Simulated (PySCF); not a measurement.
# C11H18N2O4: results and run times by method

C11H18N2O4 (SMILES CC(C)CC1NC(=O)C2(OO)CCCN2C1=O) has 35 atoms, and is taken here as neutral and with spin multiplicity 1. An NMR calculation at the B3LYP/pcSseg-1 level (379 basis functions) needed 4.7 min in PySCF, on 1 thread of an AMD EPYC 9R14 (Zen 4).

Neighbour distances include: O–O 1.43 Å, C–O 1.21 to 1.41 Å, C–N 1.34 to 1.45 Å, C–C 1.53 to 1.55 Å. NMR calculations, run with PySCF 2.14.0 (with in-house routines). Settings: pcSseg-1 (379 functions); density fitting. Hardware for each run: 1 thread of an AMD EPYC 9R14 (Zen 4).

| Method | Mean C shielding (ppm) | Mean H shielding (ppm) | HOMO–LUMO gap (eV) | Wall time |
| --- | --- | --- | --- | --- |
| PBE | 115.1 | 29.13 | 4.05 | 12 min |
| B3LYP | 113.8 | 29.35 | 6.18 | 4.7 min |
| PBE0 | 120.1 | 29.24 | 6.69 | 6.4 min |

No ratio to PBE is drawn for B3LYP or PBE0, because of possibly different loads on the hosts. A busy host probably lengthened the runs of PBE, B3LYP and PBE0.

Each time is the wall time of a single run on a host shared with other jobs, which makes it rough. The results hold for the settings shown, and need not be converged.
